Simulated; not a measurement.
# The cost of calculations on C6H7NO2

C6H7NO2 (SMILES C=C(O)CC(=O)CC#N) has 16 atoms, and is taken here as neutral and with spin multiplicity 1. A run at the r²SCAN-D4/def2-SVP level (161 basis functions) needed 5.4 s, on 2 threads of an Arm Neoverse V1.

Neighbour distances include: C–O 1.20 to 1.36 Å, C–N 1.14 Å, C–C 1.32 to 1.53 Å, O–H 0.96 Å. Single points, run with an electronic-structure code. Hardware for each run: 2 threads of an Arm Neoverse V1.

| Method | Basis | Energy (hartree) | HOMO–LUMO gap (eV) | Wall time | Notes |
| --- | --- | --- | --- | --- | --- |
| r²SCAN-D4 | def2-SVP (161 functions) | −437.43357 | 3.83 | 5.4 s | no search from other starts |
| HF | STO-3G (52 functions) | −429.84632 | – | 0.47 s |  |

No ratio is drawn from the two times, since the runs differ in settings.

The r²SCAN-D4/def2-SVP run was launched with `dft run input.yaml --threads 2 --pin off --max-ram 5220MiB --events-out events.jsonl --progress --plain --runs-dir runs`.

Each time is the wall time of a single run on a host shared with other jobs, which makes it rough. The program was a development build of December 2026, and later builds may differ in speed. Unless noted, its times include a search for a lower state from other starts. The results hold for the settings shown, and need not be converged.
